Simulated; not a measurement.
Ge8O15: results and run times by method

The system is a supercell of composition Ge8O15. A run at the HSE06 level (23 atoms, 1×1×1 shifted k mesh) finished in 21 s, on one NVIDIA H100 GPU and 2 threads of an AMD EPYC 7R13 (Zen 3), building on an earlier run. Every run below took under a minute.

Cell: 23 atoms, edges of 6.347, 6.347 and 5.811 Å, angles of 90°, 10.18 Å³ per atom. Single points with forces, run with an electronic-structure code. Settings: a 1×1×1 shifted k mesh; no spin polarisation. Each run used one NVIDIA H100 GPU and 2 threads of an AMD EPYC 7R13 (Zen 3).

Method  Basis                         Gap (eV)  Largest force (eV/Å)  Wall time  Notes
PBE     PAW (an earlier set), 550 eV  2.23      0.032                 14 s
r²SCAN  PAW (an earlier set), 500 eV  2.56      0.267                 8.0 s
HSE06   PAW (an earlier set), 420 eV  3.39      0.370                 21 s       started from an earlier run; also populations and analysis of states

No ratio to PBE is drawn for r²SCAN or HSE06, since the runs differ in settings. At one k point in this cell, the results of HSE06 may be off.

Each time is the wall time of a single run on a host shared with other jobs, which makes it rough. Other jobs may have used the GPU too. The program was a development build of December 2026, and later builds may differ in speed. Gaps lie between the cell's highest filled and lowest empty level on the k mesh. The 1×1×1 mesh is coarse, and a denser one would cost more. Results belong to these settings; their convergence is not shown here.
